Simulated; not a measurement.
# The cost of calculations on SrGeTe2

The system is a crystal of composition SrGeTe2. A run at the HSE06 level (4 atoms, 4×4×2 k mesh) finished in 21 s, on 4 threads of an Arm Neoverse V1. Every run below took under a minute.

Cell: 4 atoms, space group P4/mmm, edges of 4.519, 4.519 and 6.453 Å, angles of 90°, 32.94 Å³ per atom. Single points with forces and stress, computed with an electronic-structure code. Settings: no spin polarisation. Hardware for each run: 4 threads of an Arm Neoverse V1.

| Method | Basis | k mesh | Gap (eV) | Pressure (GPa) | Wall time | Notes |
| --- | --- | --- | --- | --- | --- | --- |
| r²SCAN | PAW, 500 eV | 4×4×4 | 0.96 | 0.1 | 4.6 s | also fields on a grid |
| HSE06 | PAW, 420 eV | 4×4×2 | 1.16 | 0.3 | 21 s |  |

No ratio is drawn from the two times, since the runs differ in settings.

The HSE06 run was launched with `dft run input.yaml --threads 4 --pin off --max-ram 3686MiB --backend cpu --events-out ev --progress --plain --runs-dir out`.

Each time is the wall time of a single run on a shared host, where other jobs can slow it. The times of the program are those of a development build of December 2026. Gaps are read on the k mesh, which can miss the band edges. The results hold for the settings shown, and need not be converged.
